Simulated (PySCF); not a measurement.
# How long does PBE0 take for C6H4BF3?

C6H4BF3 (SMILES FB(F)c1cccc(F)c1) has 14 atoms, and is taken here as neutral and with spin multiplicity 1. A TDDFT calculation at the PBE0/def2-SVPD level (241 basis functions) took 64 s in PySCF, on 1 thread of an Arm Neoverse V1.

Neighbour distances include: C–F 1.35 Å, B–F 1.32 Å, C–C 1.38 to 1.40 Å, B–C 1.56 Å. TDDFT calculations with polarisability, computed with PySCF 2.14.0 (with in-house routines). Settings: def2-SVPD (241 functions); density fitting. Hardware for each run: 1 thread of an Arm Neoverse V1.
- PBE0 (6 singlets and 2 triplets; also fields on a grid): 64 s; lowest singlet excitation 4.94 eV, HOMO–LUMO gap 5.90 eV
- ωB97X (3 singlets and 5 triplets; Tamm–Dancoff): 80 s; lowest singlet excitation 5.27 eV, HOMO–LUMO gap 10.14 eV

No ratio is drawn from the two times, since the runs differ in settings.

Each time is the wall time of a single run on a shared host, where other jobs can slow it. Results belong to these settings; their convergence is not shown here.
